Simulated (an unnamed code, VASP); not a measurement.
# What HSE06 cost for K8Ta7AgO24

The system is a supercell of composition K8Ta7AgO24 with a charge of −1 per cell. A run at the HSE06 level (40 atoms, 1×1×1 shifted k mesh) finished in 1.7 min in the unnamed code, on one NVIDIA H100 GPU and 2 threads of an AMD EPYC 7R13 (Zen 3).

Cell: 40 atoms, edges of 7.971 Å, angles of 90°, 12.66 Å³ per atom. Single point with forces, populations and analysis of states, run with the unnamed code. Settings: plane waves to 420 eV with PAW; a 1×1×1 shifted k mesh; spin-polarised; symmetry off. HSE06 took 1.7 min on one NVIDIA H100 GPU and 2 threads of an AMD EPYC 7R13 (Zen 3). Result: gap 1.16 eV, largest force 1.070 eV/Å, net moment 1.00 μB.

The forces show that the atoms are well away from equilibrium.

The cell is the same as above. Single point with forces, stress and populations, run with VASP 6.6.1. Settings: plane waves to 520 eV with PAW (Ag, K_sv, O, Ta_pv); a 1×1×1 shifted k mesh; spin-polarised; symmetry off. Result: no gap, largest force 0.120 eV/Å, net moment 1.00 μB.

The HSE06 run was launched with `dft run in.yaml --threads 2 --pin off --max-ram 30400MiB --runs-dir r --events-out ev --progress --plain --backend cuda --devices 0, --max-vram 18GiB`.

Each time is the wall time of a single run on a shared host, where other jobs can slow it. Other jobs may have used the GPU too. The times of the unnamed code are those of a development build of December 2026. With spin, its times can include a search for a lower state. Gaps lie between the cell's highest filled and lowest empty level on the k mesh. The 1×1×1 mesh is coarse, and a denser one would cost more. The results hold for the settings shown, and need not be converged.
